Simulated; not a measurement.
# What PBE0 and CCSD(T) cost for BSiN2H2

BSiN2H2 (SMILES N1B2[NH+]=[Si]12) has 6 atoms, and is taken here with a charge of +1 and with spin multiplicity 1. A run at the CCSD(T)/def2-TZVPP level (163 basis functions) finished in 29 s, on 2 threads of an Intel Xeon at 2.5 GHz (Skylake/Cascade Lake). Every run below took under a minute.

Neighbour distances: Si–N 1.85 Å, B–Si 2.09 Å, B–N 1.34 Å, N–H 1.01 Å. Single points, run with an electronic-structure code. Hardware for each run: 2 threads of an Intel Xeon at 2.5 GHz (Skylake/Cascade Lake).

| Method | Basis | Energy (hartree) | Correlation energy (hartree) | HOMO–LUMO gap (eV) | Wall time | Notes |
| --- | --- | --- | --- | --- | --- | --- |
| PBE0 | def2-TZVPD (172 functions) | −424.58061 | – | 6.08 | 6.9 s | also forces |
| CCSD(T) | def2-TZVPP (163 functions) | −424.13835 | −0.62107 | – | 29 s | 8 frozen orbitals |

No cost ratio is given, since the runs differ in settings.

The CCSD(T)/def2-TZVPP run was launched with `dft run input.yaml --threads 2 --pin off --max-ram 4350MiB --events-out events.jsonl --progress --plain --runs-dir runs`.

Each time is the wall time of a single run on a host shared with other jobs, which makes it rough. The times of the program are those of a development build of December 2026. Unless noted, its times include a search for a lower state from other starts. The results hold for the settings shown, and need not be converged.
